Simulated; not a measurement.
# The cost of calculations on NiGe63

The system is a supercell of composition NiGe63 with a charge of −1 per cell. A run at the HSE06 level (64 atoms, 1×1×1 shifted k mesh) took 1.9 min, on one NVIDIA GB200 GPU and 8 threads of an Arm Neoverse V2. Every run below took under five minutes.

Cell: 64 atoms, edges of 11.351 Å, angles of 90°, 22.85 Å³ per atom. Single point with forces, populations and analysis of states, computed with an electronic-structure code. Settings: plane waves to 420 eV with PAW; a 1×1×1 shifted k mesh; spin-polarised; symmetry off. HSE06 took 1.9 min on one NVIDIA GB200 GPU and 8 threads of an Arm Neoverse V2. Result: largest force 0.609 eV/Å.

At one k point in this cell, the results of HSE06 may be off. The forces show that the atoms are well away from equilibrium.

Starting cell: 64 atoms, edges of 11.351 Å, angles of 90°, 22.85 Å³ per atom. Its atoms' positions may differ from those above. Relaxation of the atoms, run with an electronic-structure code. Further output: populations. Settings: plane waves to 420 eV with PAW; a 1×1×1 shifted k mesh; spin-polarised; symmetry off. PBEsol took 10 s on one NVIDIA GB200 GPU and 8 threads of an Arm Neoverse V2. Result: gap 0.11 eV, net moment 1.00 μB.

The HSE06 run was launched with `dft run in.yaml --threads 8 --pin off --max-ram 118750MiB --runs-dir r --events-out ev --progress --plain --backend cuda --devices 0, --max-vram 170GiB`.

Each time is the wall time of a single run on a shared host, where other jobs can slow it. Other jobs may have used the GPU too. The times of the program are those of a development build of December 2026. With spin, its times can include a search for a lower state. Gaps lie between the cell's highest filled and lowest empty level on the k mesh. Results belong to these settings; their convergence is not shown here.
